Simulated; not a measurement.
# Rb3H2 at 10 levels of theory: results, times and hardware

Rb3H2 has 5 atoms, and is taken here with a charge of +1 and with spin multiplicity 3, which need not be its ground state. A run at the CCSD(T)/def2-TZVPP level (148 basis functions) finished in 85 s, on 4 threads of an Arm Neoverse V2, building on an earlier run. Every run below took under five minutes.

Neighbour distances: Rb–H 2.59 to 3.10 Å. Single points, computed with an electronic-structure code. Settings: unrestricted; no search from other starts; core potential; started from an earlier run. Hardware for each run: 4 threads of an Arm Neoverse V2.

| Method | Basis | Energy (hartree) | Correlation energy (hartree) | Wall time | Notes |
| --- | --- | --- | --- | --- | --- |
| BLYP-D4 | def2-TZVP (111 functions) | −73.14463 | – | 2.6 s |  |
| PBE-D4 | def2-TZVP (111 functions) | −73.22109 | – | 2.4 s |  |
| r²SCAN-D4 | def2-TZVP (111 functions) | −73.26095 | – | 5.5 s |  |
| HF | def2-TZVP (111 functions) | −72.34037 | – | 0.65 s |  |
| HSE06-D4 | def2-TZVP (111 functions) | −73.20627 | – | 2.7 s |  |
| LC-ωPBE | def2-TZVP (111 functions) | −73.29162 | – | 3.4 s |  |
| r²SCAN0-D4 | def2-TZVP (111 functions) | −73.20970 | – | 8.0 s |  |
| MP2 | def2-TZVP (111 functions) | −72.55509 | −0.21472 | 0.70 s | no frozen orbitals |
| RPA@PBE | def2-TZVP (111 functions) | −72.75130 | −0.47713 | 3.4 s | no frozen orbitals |
| CCSD(T) | def2-TZVPP (148 functions) | −72.68719 | −0.34644 | 85 s | no frozen orbitals |

No ratio to PBE-D4/def2-TZVP is drawn for the higher levels, because of different settings or a start from an earlier run.

The CCSD(T)/def2-TZVPP run was launched with `dft run in.yaml --threads 4 --pin off --events-out ev --progress --plain --max-ram 3916MiB`.

Times are wall-clock times, each measured once on a host shared with other jobs, which makes it rough. The times of the program are those of a development build of December 2026. Results belong to these settings; their convergence is not shown here.
